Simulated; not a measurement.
# How long does CCSD(T) take for C2H2FSi?

C2H2FSi has 6 atoms, and is taken here with a charge of −1 and with spin multiplicity 1. A run at the CCSD(T)/def2-TZVPPD level (196 basis functions) needed 2.2 min, on 2 threads of an Arm Neoverse V2. Every run below took under five minutes.

Neighbour distances: Si–C 1.72 to 1.73 Å, F–H 1.02 Å, C–H 1.10 Å. No bond of normal length joins C2HSi and HF, which come within 1.57 Å. Single points, computed with an electronic-structure code. Settings: def2-TZVPPD (196 functions). Hardware for each run: 2 threads of an Arm Neoverse V2.

| Method | Energy (hartree) | Correlation energy (hartree) | HOMO–LUMO gap (eV) | Wall time | Notes |
| --- | --- | --- | --- | --- | --- |
| PBE-D4 | −466.29389 | – | – | 4.0 s |  |
| r²SCAN-D4 | −466.50471 | – | – | 5.5 s |  |
| B3LYP-D4 | −466.65226 | – | – | 4.8 s |  |
| PBE0-D4 | −466.29888 | – | 2.02 | 3.9 s |  |
| ωB97M-V | −466.53012 | – | – | 28 s |  |
| CCSD(T) | −465.86061 | −0.78102 | – | 2.2 min | 8 frozen orbitals |

With matching settings and hardware, r²SCAN-D4 took about 1.4 times as long as PBE-D4, ωB97M-V about 7.1 times and CCSD(T) about 33 times.

The CCSD(T) run was launched with `dft run in.yaml --threads 2 --pin off --events-out ev --progress --plain --max-ram 4352MiB`.

Each time is the wall time of a single run on a shared host, where other jobs can slow it. The program was a development build of December 2026, and later builds may differ in speed. Unless noted, its times include a search for a lower state from other starts. Results belong to these settings; their convergence is not shown here.
